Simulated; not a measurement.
# GeNH2SF: results and run times by method

GeNH2SF (SMILES [NH2][Ge]([F])=[S]) has 6 atoms, and is taken here as neutral and with spin multiplicity 3, which need not be its ground state. A run at the PBE0/def2-TZVPD level (195 basis functions) took 37 s, on 2 threads of an Arm Neoverse V1.

Neighbour distances: Ge–S 2.31 Å, Ge–F 1.83 Å, Ge–N 1.86 Å, N–H 1.01 Å. Single points, run with an electronic-structure code. Settings: unrestricted. Each run used 2 threads of an Arm Neoverse V1.
- r²SCAN-D4 (def2-SVP, 88 functions; no search from other starts): 5.7 s; energy −2630.38647 hartree
- HF (STO-3G, 39 functions): 0.89 s; energy −2597.84925 hartree

No cost ratio is given, since the runs differ in settings.

Another geometry was used too. Neighbour distances: Ge–S 2.04 Å, Ge–F 1.74 Å, Ge–N 1.80 Å, N–H 1.01 Å. Single point, computed with an electronic-structure code. Settings: def2-TZVPD (195 functions); unrestricted. PBE0 took 37 s on 2 threads of an Arm Neoverse V1. Result: energy −2630.45546 hartree.

The PBE0/def2-TZVPD run was launched with `dft run input.yaml --threads 2 --pin off --max-ram 4350MiB --events-out events.jsonl --progress --plain --runs-dir runs`.

Times are wall-clock times, each measured once on a shared host, where other jobs can slow it. The times of the program are those of a development build of December 2026. Unless noted, its times include a search for a lower state from other starts. The results hold for the settings shown, and need not be converged.
